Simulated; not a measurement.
C3H8N2Si3 at 3 levels of theory: results, times and hardware

C3H8N2Si3 (SMILES C#C[SiH2]N([SiH3])[SiH2]C#N) has 16 atoms, and is taken here as neutral and with spin multiplicity 1. A run at the CCSD(T)/def2-SVP level (164 basis functions) needed 42 s, on 4 threads of an Arm Neoverse V2.

Neighbour distances include: Si–N 1.74 to 1.77 Å, Si–C 1.83 to 1.87 Å, C–N 1.16 Å, C–C 1.22 Å. Single points, computed with an electronic-structure code. Each run used 4 threads of an Arm Neoverse V2.

Method   Basis                       Energy (hartree)  Correlation energy (hartree)  Wall time  Notes
MP2      def2-TZVPP (393 functions)  −1095.31997       −1.20720                      15 s       20 frozen orbitals
CCSD(T)  def2-SVP (164 functions)    −1094.62615       −1.09183                      42 s       20 frozen orbitals

No cost ratio is given, since the runs differ in settings.

Another geometry was used too. Neighbour distances include: Si–N 1.74 to 1.76 Å, Si–C 1.85 to 1.87 Å, C–N 1.15 Å, C–C 1.20 Å. Single point, run with an electronic-structure code. Settings: def2-SVP (164 functions); no search from other starts. r²SCAN-D4 took 2.7 s on 4 threads of an Arm Neoverse V2. Result: energy −1096.44173 hartree.

The CCSD(T)/def2-SVP run was launched with:
    dft run input.yaml --threads 4 --pin off --max-ram 7830MiB --events-out events.jsonl --progress --plain --runs-dir runs

Times are wall-clock times, each measured once on a shared host, where other jobs can slow it. The program was a development build of December 2026, and later builds may differ in speed. Unless noted, its times include a search for a lower state from other starts. The results hold for the settings shown, and need not be converged.
